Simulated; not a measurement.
C5H9N at 3 levels of theory: results, times and hardware

C5H9N (SMILES C#CC(C)CN) has 15 atoms, and is taken here as neutral and with spin multiplicity 1. A run at the CCSD(T)/def2-SVP level (129 basis functions) took 13 s, on 2 threads of an Intel Xeon Gold 6455B (Sapphire Rapids). Every run below took under a minute.

Neighbour distances: C–N 1.45 Å, C–C 1.22 to 1.56 Å, N–H 1.02 Å, C–H 1.07 to 1.11 Å. Single points, run with an electronic-structure code. Hardware for each run: 2 threads of an Intel Xeon Gold 6455B (Sapphire Rapids).

Method   Basis                       Energy (hartree)  Correlation energy (hartree)  Wall time  Notes
MP2      def2-TZVPP (312 functions)  −250.09562        −1.04323                      6.6 s      6 frozen orbitals
CCSD(T)  def2-SVP (129 functions)    −249.71947        −0.94531                      13 s       6 frozen orbitals

No ratio is drawn from the two times, since the runs differ in settings.

Another geometry was used too. Neighbour distances: C–N 1.45 Å, C–C 1.20 to 1.55 Å, N–H 1.02 Å, C–H 1.05 to 1.10 Å. Single point, computed with an electronic-structure code. Settings: def2-SVP (129 functions); no search from other starts. r²SCAN-D4 took 1.3 s on 2 threads of an Intel Xeon Gold 6455B (Sapphire Rapids). Result: energy −250.28321 hartree, HOMO–LUMO gap 5.96 eV.

The CCSD(T)/def2-SVP run was launched with:
    dft run input.yaml --threads 2 --pin off --max-ram 5220MiB --events-out events.jsonl --progress --plain --runs-dir runs

Times are wall-clock times, each measured once on a host shared with other jobs, which makes it rough. The times of the program are those of a development build of December 2026. Unless noted, its times include a search for a lower state from other starts. The results hold for the settings shown, and need not be converged.
